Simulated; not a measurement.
# What PBE and r²SCAN cost for VOs

The system is a crystal of composition VOs. A relaxation of cell and atoms at the r²SCAN level (2 atoms, 18×18×18 k mesh) took 3.0 min, on 1 thread of an Arm Neoverse V1. Every run below took under five minutes.

Starting cell: 2 atoms, space group Pm-3m, edges of 3.017 Å, angles of 90°, 13.72 Å³ per atom. Relaxations of cell and atoms, run with an electronic-structure code. Settings: spin-polarised.

| Method | Basis | k mesh | Relaxed volume (Å³/atom) | Gap (eV) | Net moment (μB) | Wall time | Hardware | Notes |
| --- | --- | --- | --- | --- | --- | --- | --- | --- |
| PBE | PAW, 420 eV | 14×14×14 | 13.77 | none | 0.27 | 37 s | 1 thread, Intel Xeon Platinum 8259CL (Cascade Lake) |  |
| PBEsol | PAW, 420 eV | 14×14×14 | 13.35 | none | 0.00 | 27 s | 2 threads, Arm Neoverse V1 |  |
| r²SCAN | PAW, 500 eV | 18×18×18 | 13.63 | none | 0.74 | 3.0 min | 1 thread, Arm Neoverse V1 | also populations |

No ratio to PBE is drawn for r²SCAN, since the runs differ in hardware and settings.

The r²SCAN run was launched with `dft run input.yaml --threads 1 --pin off --max-ram 2560MiB --backend cpu --events-out ev --progress --plain --runs-dir out`.

Each time is the wall time of a single run on a host shared with other jobs, which makes it rough. The times of the program are those of a development build of December 2026. With spin, its times can include a search for a lower state. Some runs may not have reached the lowest state. The results hold for the settings shown, and need not be converged.
